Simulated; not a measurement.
# CH3Al2Br: results and run times by method

CH3Al2Br (SMILES [Br][AlH-]1[CH2][Al+]1) has 7 atoms, and is taken here as neutral and with spin multiplicity 1. A run at the r²SCAN-D4/def2-SVP level (97 basis functions) took 1.7 s, on 1 thread of an Intel Xeon 6975P-C (Granite Rapids). Every run below took under ten seconds.

Neighbour distances include: Al–Br 2.27 Å, Al–Al 2.68 Å, Al–C 1.98 to 2.01 Å, Al–H 1.55 Å. Single points, computed with an electronic-structure code. Each one ran with 1 thread of an Intel Xeon 6975P-C (Granite Rapids).
- r²SCAN-D4 (def2-SVP, 97 functions; no search from other starts): 1.7 s; energy −3098.36607 hartree
- HF (STO-3G, 44 functions): 0.22 s; energy −3061.85387 hartree

No ratio is drawn from the two times, since the runs differ in settings.

The r²SCAN-D4/def2-SVP run was launched with `dft run input.yaml --threads 1 --pin off --max-ram 2610MiB --events-out events.jsonl --progress --plain --runs-dir runs`.

Each time is the wall time of a single run on a host shared with other jobs, which makes it rough. The times of the program are those of a development build of December 2026. Unless noted, its times include a search for a lower state from other starts. The results hold for the settings shown, and need not be converged.
